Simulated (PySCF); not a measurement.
# C4H12B2N2: results and run times by method

C4H12B2N2 (SMILES BNBN1CCCC1) has 20 atoms, and is taken here as neutral and with spin multiplicity 1. A TDDFT calculation at the B3LYP/def2-SVPD level (256 basis functions) took 2.0 min in PySCF, on 1 thread of an Intel Xeon at 2.5 GHz. Every run below took under five minutes.

Neighbour distances include: C–N 1.46 to 1.47 Å, B–N 1.40 to 1.45 Å, C–C 1.52 Å, N–H 1.02 Å. TDDFT calculation with polarisability, run with PySCF 2.14.0 (with in-house routines). Settings: def2-SVPD (256 functions); density fitting; continuum solvent, chloroform. B3LYP (6 singlets) took 2.0 min on 1 thread of an Intel Xeon at 2.5 GHz. Result: lowest singlet excitation 5.14 eV, HOMO–LUMO gap 5.80 eV.

The geometry is the same as above. NMR calculation, run with PySCF 2.14.0 (with in-house routines). Settings: pcSseg-1 (196 functions); density fitting; continuum solvent, dichloromethane. PBE0 took 72 s on 1 thread of an Intel Xeon at 2.5 GHz. Result: mean C shielding 143.3 ppm, mean H shielding 27.75 ppm, HOMO–LUMO gap 6.26 eV.

Each time is the wall time of a single run on a shared host, where other jobs can slow it. Results belong to these settings; their convergence is not shown here.
